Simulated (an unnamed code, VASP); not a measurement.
# Li15O8 at 2 levels of theory: results, times and hardware

The system is a supercell of composition Li15O8. A run at the r²SCAN level (23 atoms, 2×2×2 k mesh) took 14 min in VASP, with 1 MPI rank on an Intel Xeon Platinum 8488C (Sapphire Rapids).

Starting cell: 23 atoms, edges of 6.520 Å, angles of 60°, 8.52 Å³ per atom. Relaxation of the atoms, computed with the unnamed code. Further output: populations, fields on a grid and field gradients. Settings: plane waves to 420 eV with PAW; a 4×4×4 k mesh; spin-polarised; PBE. Result: no gap.

Another structure of this composition: 23 atoms, edges of 6.609 Å, angles of 60°, 8.87 Å³ per atom. Single point with forces and stress, run with VASP 6.6.1. Settings: plane waves to 520 eV with PAW (Li_sv, O); a 2×2×2 k mesh; no spin polarisation. r²SCAN took 14 min with 1 MPI rank on an Intel Xeon Platinum 8488C (Sapphire Rapids). Result: no gap, largest force 2.409 eV/Å.

The forces show that the atoms are well away from equilibrium. The time of r²SCAN includes a first step with PBE, which took 3.7 min. A busy host probably lengthened the run of r²SCAN.

Each step of the r²SCAN run was launched with `mpirun -np 1 vasp_std > vasp.out`.

Times are wall-clock times, each measured once on a shared host, where other jobs can slow it. The unnamed code was a development build of December 2026. The 2×2×2 mesh is coarse, and a denser one would cost more. Some runs may not have reached the lowest state. Results belong to these settings; their convergence is not shown here.
